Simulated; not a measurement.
# How long does r²SCAN take for CH6FInOSi?

CH6FInOSi (SMILES C[SiH](O)[InH][F]) has 11 atoms, and is taken here as neutral and with spin multiplicity 1. A run at the r²SCAN-D4/def2-SVP level (116 basis functions) needed 1.2 s, on 2 threads of an Intel Xeon 6975P-C (Granite Rapids).

Neighbour distances include: In–Si 2.62 Å, In–F 2.11 Å, Si–O 1.61 Å, Si–C 1.91 Å. Single points, computed with an electronic-structure code. Each run used 2 threads of an Intel Xeon 6975P-C (Granite Rapids).
- r²SCAN-D4 (def2-SVP, 116 functions; no search from other starts; core potential): 1.2 s; energy −696.15492 hartree, HOMO–LUMO gap 3.96 eV
- HF (STO-3G, 57 functions): 0.42 s; energy −6181.24910 hartree

No cost ratio is given, since the runs differ in settings.

The r²SCAN-D4/def2-SVP run was launched with `dft run input.yaml --threads 2 --pin off --max-ram 4350MiB --events-out events.jsonl --progress --plain --runs-dir runs`.

Each time is the wall time of a single run on a host shared with other jobs, which makes it rough. The times of the program are those of a development build of December 2026. Unless noted, its times include a search for a lower state from other starts. Results belong to these settings; their convergence is not shown here.
